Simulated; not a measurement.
# The cost of calculations on SiNH9O2

SiNH9O2 has 13 atoms, and is taken here as neutral and with spin multiplicity 1. A run at the CCSD(T)/def2-TZVPP level (261 basis functions) needed 1.7 min, on 8 threads of an Arm Neoverse V1. Every run below took under five minutes.

Neighbour distances include: Si–O 1.63 Å, Si–N 1.74 Å, Si–H 1.48 to 1.49 Å, O–H 0.96 to 0.98 Å. No bond of normal length joins SiNH5O, H2 and H2O, which come within 1.93 Å. The geometry need not be a minimum. Single points, run with an electronic-structure code. Each one ran with 8 threads of an Arm Neoverse V1.

| Method | Basis | Energy (hartree) | Correlation energy (hartree) | HOMO–LUMO gap (eV) | Wall time | Notes |
| --- | --- | --- | --- | --- | --- | --- |
| LDA | def2-TZVPP (261 functions) | −497.50769 | – | – | 0.75 s |  |
| PBE-D4 | def2-TZVPP (261 functions) | −499.88679 | – | – | 1.1 s |  |
| B97M-V | def2-TZVPP (261 functions) | −500.14015 | – | – | 5.5 s |  |
| r²SCAN-D4 | def2-TZVPP (261 functions) | −500.14042 | – | – | 2.2 s |  |
| HF | STO-3G (33 functions) | −492.20241 | – | – | 0.10 s |  |
| B3LYP-D4 | def2-TZVPP (261 functions) | −500.32166 | – | – | 1.4 s |  |
| PBE0-D4 | def2-TZVPP (261 functions) | −499.92319 | – | 8.63 | 1.6 s |  |
| ωB97M-V | def2-TZVPP (261 functions) | −500.16262 | – | – | 4.4 s |  |
| B2PLYP | def2-TZVPP (261 functions) | −500.00861 | – | – | 3.0 s | 8 frozen orbitals |
| MP2 | def2-QZVPP (511 functions) | −499.49016 | −0.95736 | – | 13 s | 8 frozen orbitals |
| RPA@PBE | def2-TZVPP (261 functions) | −499.90838 | −1.44777 | – | 3.1 s | 8 frozen orbitals |
| CCSD(T) | def2-TZVPP (261 functions) | −499.46899 | −0.95645 | – | 1.7 min | 8 frozen orbitals |

At the same numerical settings on the same kind of machine, B2PLYP/def2-TZVPP took about 0.54 times as long as B97M-V/def2-TZVPP, RPA@PBE/def2-TZVPP about 0.56 times and CCSD(T)/def2-TZVPP about 18 times. A ratio under one can come from fewer iterations or a quieter host. No ratio to B97M-V/def2-TZVPP is drawn for MP2/def2-QZVPP, since the runs differ in settings.

The CCSD(T)/def2-TZVPP run was launched with `dft run in.yaml --threads 8 --pin off --events-out ev --progress --plain --max-ram 19148MiB`.

Times are wall-clock times, each measured once on a shared host, where other jobs can slow it. The times of the program are those of a development build of December 2026. Unless noted, its times include a search for a lower state from other starts. Results belong to these settings; their convergence is not shown here.
